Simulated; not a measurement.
# Timings for NbNHCl2F: HSE06 and B2GP-PLYP

NbNHCl2F has 6 atoms, and is taken here with a charge of +1 and with spin multiplicity 2. A run at the B2GP-PLYP/def2-mTZVPP level (140 basis functions) took 13 s, on 4 threads of an Intel Xeon Platinum 8488C (Sapphire Rapids). Every run below took under a minute.

Neighbour distances: Nb–Cl 2.29 Å, Nb–F 1.86 Å, Nb–N 1.73 Å, N–H 1.01 Å. Single point with forces, computed with an electronic-structure code. Settings: def2-TZVPD (218 functions); unrestricted; core potential. HSE06 took 34 s on 4 threads of an Intel Xeon Platinum 8488C (Sapphire Rapids). Result: energy −1132.02723 hartree.

Another geometry was used too. Neighbour distances: Nb–Cl 2.25 to 2.46 Å, Nb–F 1.79 Å, Nb–N 1.88 Å, N–H 1.25 Å. The geometry need not be a minimum. Single point with forces, run with an electronic-structure code. Settings: def2-mTZVPP (140 functions); unrestricted; density fitting; core potential. B2GP-PLYP (12 frozen orbitals) took 13 s on 4 threads of an Intel Xeon Platinum 8488C (Sapphire Rapids). Result: energy −1131.76772 hartree.

⟨S²⟩ of the unrestricted determinant reaches 0.95, against 0.75 for a pure spin state.

The B2GP-PLYP/def2-mTZVPP run was launched with `dft run in.yaml --threads 4 --pin off --events-out ev --progress --plain --max-ram 10444MiB`.

Times are wall-clock times, each measured once on a shared host, where other jobs can slow it. The times of the program are those of a development build of December 2026. Unless noted, its times include a search for a lower state from other starts. The results hold for the settings shown, and need not be converged.
